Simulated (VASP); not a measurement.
Rb2TlSbF6 at 2 levels of theory: results, times and hardware

The system is a crystal of composition Rb2TlSbF6. A run at the r²SCAN level (10 atoms, 5×5×5 k mesh) took 13 min in VASP, with 1 MPI rank on an AMD EPYC (Zen 5).

Cell: 10 atoms, space group Fm-3m, edges of 6.768 Å, angles of 60°, 21.92 Å³ per atom. Single point with forces and stress, computed with VASP 6.6.1. Settings: plane waves to 600 eV with PAW (F, Rb_sv, Sb, Tl_d); a 4×4×4 k mesh; no spin polarisation. PBEsol took 2.3 min with 1 MPI rank on an Intel Xeon Platinum 8481C (Sapphire Rapids). Result: gap 2.29 eV, pressure −0.4 GPa, largest force 0.022 eV/Å.

Another cell: 10 atoms, space group Fm-3m, edges of 6.870 Å, angles of 60°, 22.93 Å³ per atom. Single point with forces, stress and fields on a grid, computed with VASP 6.6.1. Settings: plane waves to 660 eV with PAW (F, Rb_sv, Sb, Tl_d); a 5×5×5 k mesh; no spin polarisation. r²SCAN took 13 min with 1 MPI rank on an AMD EPYC (Zen 5). Result: gap 2.88 eV, pressure −2.6 GPa, largest force 0.589 eV/Å.

The forces show that the atoms are well away from equilibrium. The time of r²SCAN includes a first step with PBE, which took 2.9 min.

Each step of the r²SCAN run was launched with:
    mpirun -np 1 vasp_std > vasp.out

Each time is the wall time of a single run on a shared host, where other jobs can slow it. Gaps are read on the k mesh, which can miss the band edges. The results hold for the settings shown, and need not be converged.
